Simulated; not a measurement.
Al2SiO5: results and run times by method

Al2SiO5 has 8 atoms, and is taken here as neutral and with spin multiplicity 1. A run at the PBE0-D4/def2-TZVP level (266 basis functions) needed 9.6 s, on 4 threads of an Arm Neoverse V1, building on an earlier run.

Neighbour distances: Al–Si 2.29 to 2.88 Å, Al–Al 2.87 Å, Si–O 1.64 to 1.69 Å, Al–O 1.67 to 1.86 Å. Single points, run with an electronic-structure code. Settings: def2-TZVP (266 functions); no search from other starts; started from an earlier run. Each one ran with 4 threads of an Arm Neoverse V1.

Method      Energy (hartree)  HOMO–LUMO gap (eV)  Dipole (D)  Wall time  Notes
PBE-D4      −1150.12596       0.06                7.66        4.6 s      also forces
r²SCAN-D4   −1150.66037       0.23                –           8.5 s
BHLYP-D4    −1150.69786       2.19                –           9.0 s
PBE0-D4     −1150.14176       1.19                –           9.6 s
r²SCANh-D4  −1150.61573       0.63                –           12 s

No ratio to PBE-D4 is drawn for the higher levels, since the runs differ in settings.

The PBE0-D4 run was launched with:
    dft run in.yaml --threads 4 --pin off --events-out ev --progress --plain --max-ram 4787MiB

Times are wall-clock times, each measured once on a shared host, where other jobs can slow it. The times of the program are those of a development build of December 2026. Results belong to these settings; their convergence is not shown here.
